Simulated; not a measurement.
# Al2H3S at 6 levels of theory: results, times and hardware

Al2H3S has 6 atoms, and is taken here with a charge of −1 and with spin multiplicity 1. A run at the CCSD(T)/def2-TZVPPD level (198 basis functions) took 28 s, on 2 threads of an Intel Xeon Platinum 8488C (Sapphire Rapids). Every run below took under a minute.

Neighbour distances: Al–S 2.46 to 2.64 Å, Al–Al 2.62 Å, S–H 1.34 Å, Al–H 1.63 Å. Single points, computed with an electronic-structure code. Settings: def2-TZVPPD (198 functions). Each one ran with 2 threads of an Intel Xeon Platinum 8488C (Sapphire Rapids).

| Method | Energy (hartree) | Correlation energy (hartree) | HOMO–LUMO gap (eV) | Wall time | Notes |
| --- | --- | --- | --- | --- | --- |
| PBE-D4 | −884.48890 | – | – | 2.3 s |  |
| r²SCAN-D4 | −884.84401 | – | – | 3.5 s |  |
| B3LYP-D4 | −885.00520 | – | – | 2.5 s |  |
| PBE0-D4 | −884.56502 | – | 2.36 | 2.4 s |  |
| ωB97M-V | −884.86281 | – | – | 8.0 s |  |
| CCSD(T) | −883.57944 | −0.41798 | – | 28 s | 15 frozen orbitals |

On like hardware and at like settings, r²SCAN-D4 took about 1.5 times as long as PBE-D4, ωB97M-V about 3.5 times and CCSD(T) about 12 times.

The CCSD(T) run was launched with `dft run in.yaml --threads 2 --pin off --events-out ev --progress --plain --max-ram 4352MiB`.

Each time is the wall time of a single run on a host shared with other jobs, which makes it rough. The times of the program are those of a development build of December 2026. Unless noted, its times include a search for a lower state from other starts. The results hold for the settings shown, and need not be converged.
